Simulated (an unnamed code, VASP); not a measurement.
# Timings for SnSe: PBE, G₀W₀@PBE and more

The system is a crystal of composition SnSe. A run at the G₀W₀@PBE level (8 atoms, 2×4×4 k mesh) needed 98 s in the unnamed code, on one NVIDIA H100 GPU and 2 threads of an AMD EPYC 7R13 (Zen 3).

Cell: 8 atoms, space group Pnma, edges of 11.420, 4.190 and 4.460 Å, angles of 90°, 26.68 Å³ per atom. Single points, run with the unnamed code. Settings: a 2×4×4 k mesh; no spin polarisation.

| Method | Basis | Gap (eV) | Pressure (GPa) | Largest force (eV/Å) | Wall time | Hardware | Notes |
| --- | --- | --- | --- | --- | --- | --- | --- |
| PBE | PAW, 420 eV | 1.09 | 2.4 | 0.274 | 28 s | 1 thread, Intel Xeon at 2.5 GHz (Skylake/Cascade Lake) | also forces and stress |
| r²SCAN | PAW, 500 eV | 1.25 | 1.3 | 0.192 | 44 s | 2 threads, Intel Xeon at 2.5 GHz (Skylake/Cascade Lake) | also forces and stress |
| HSE06 | PAW, 420 eV | 1.47 | 0.8 | 0.177 | 76 s | 1 × NVIDIA H100 + 2 threads, AMD EPYC 7R13 (Zen 3) | also forces, stress and bands on a path |
| PBE0 | PAW, 420 eV | 2.07 | 0.8 | 0.192 | 92 s | 1 × NVIDIA H100 + 2 threads, AMD EPYC 7R13 (Zen 3) | also forces, stress and bands on a path |
| G₀W₀@HSE06 | PAW, 420 eV | 1.53 | – | – | 2.2 min | 1 × NVIDIA H100 + 2 threads, AMD EPYC 7R13 (Zen 3) | 484 empty bands; screening to 100 eV; contour deformation |
| G₀W₀@PBE | PAW, 420 eV | 1.44 | – | – | 98 s | 1 × NVIDIA H100 + 2 threads, AMD EPYC 7R13 (Zen 3) | 1074 empty bands; screening to 170 eV; contour deformation |

No ratio to PBE is drawn for the higher levels, since the runs differ in hardware and settings. The gap is 0.38 eV wider with HSE06 than with PBE. The 1.53 eV of G₀W₀@HSE06 is a quasiparticle gap; its starting point has 1.47 eV.

The starting cell is the same as above. Relaxations of cell and atoms, computed with VASP 6.6.1. Settings: no spin polarisation.

| Method | Basis | k mesh | Relaxed volume (Å³/atom) | Gap (eV) | Hardware |
| --- | --- | --- | --- | --- | --- |
| PBE | PAW (Se, Sn_d), 600 eV | 4×8×8 | 28.24 | 0.67 | 2 MPI ranks, Intel Xeon 6975P-C (Granite Rapids) |
| r²SCAN-D4 | PAW (Se, Sn_d), 550 eV | 2×5×5 | 28.01 | 1.22 | 1 MPI rank, Intel Xeon (Emerald Rapids) |

Each step of the r²SCAN-D4 run was launched with `mpirun -np 1 vasp_std > vasp.out`.

Each time is the wall time of a single run on a shared host, where other jobs can slow it. Other jobs may have used the GPU too. The times of the unnamed code are those of a development build of December 2026. Gaps are read on the k mesh, which can miss the band edges. Results belong to these settings; their convergence is not shown here.
